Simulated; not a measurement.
# What PBE and CCSD(T) cost for CH7FGaN

CH7FGaN has 11 atoms, and is taken here as neutral and with spin multiplicity 1. A run at the CCSD(T)/def2-TZVPP level (239 basis functions) finished in 20 s, on 8 threads of an Intel Xeon 6975P-C (Granite Rapids). Every run below took under a minute.

Neighbour distances include: Ga–F 1.77 Å, Ga–N 1.80 Å, Ga–C 1.94 Å, N–H 1.00 to 1.01 Å. No bond of normal length joins CH5FGaN and H2, which come within 2.63 Å. The geometry need not be a minimum. Single points, run with an electronic-structure code. Hardware for each run: 8 threads of an Intel Xeon 6975P-C (Granite Rapids).

| Method | Basis | Energy (hartree) | Correlation energy (hartree) | HOMO–LUMO gap (eV) | Wall time | Notes |
| --- | --- | --- | --- | --- | --- | --- |
| BLYP-D4 | def2-TZVPP (239 functions) | −2121.93079 | – | – | 0.55 s |  |
| PBE-D4 | def2-TZVPP (239 functions) | −2121.38880 | – | – | 0.60 s |  |
| B97M-V | def2-TZVPP (239 functions) | −2121.48588 | – | – | 2.0 s |  |
| r²SCAN-D4 | def2-TZVPP (239 functions) | −2121.79644 | – | – | 1.0 s |  |
| HF | STO-3G (40 functions) | −2094.13236 | – | – | 0.10 s |  |
| B3LYP-D4 | def2-TZVPP (239 functions) | −2121.97565 | – | – | 0.75 s |  |
| PBE0-D4 | def2-TZVPP (239 functions) | −2121.43993 | – | 7.56 | 0.80 s |  |
| ωB97M-V | def2-TZVPP (239 functions) | −2121.71533 | – | – | 1.9 s |  |
| PBE-QIDH | def2-TZVPP (239 functions) | −2121.07983 | – | – | 1.4 s | 12 frozen orbitals |
| MP2 | def2-QZVPP (470 functions) | −2120.47334 | −1.20931 | – | 6.0 s | 12 frozen orbitals |
| RPA@PBE | def2-TZVPP (239 functions) | −2120.58821 | −1.43954 | – | 1.8 s | 12 frozen orbitals |
| CCSD(T) | def2-TZVPP (239 functions) | −2120.17596 | −0.96274 | – | 20 s | 12 frozen orbitals |

At the same numerical settings on the same kind of machine, PBE-QIDH/def2-TZVPP took about 0.72 times as long as B97M-V/def2-TZVPP, RPA@PBE/def2-TZVPP about 0.88 times and CCSD(T)/def2-TZVPP about 9.8 times. A ratio under one can come from fewer iterations or a quieter host. No ratio to B97M-V/def2-TZVPP is drawn for B3LYP-D4/def2-TZVPP, PBE0-D4/def2-TZVPP or MP2/def2-QZVPP, because of different settings or a very short run.

The CCSD(T)/def2-TZVPP run was launched with `dft run in.yaml --threads 8 --pin off --events-out ev --progress --plain --max-ram 19148MiB`.

Times are wall-clock times, each measured once on a shared host, where other jobs can slow it. The program was a development build of December 2026, and later builds may differ in speed. Unless noted, its times include a search for a lower state from other starts. The results hold for the settings shown, and need not be converged.
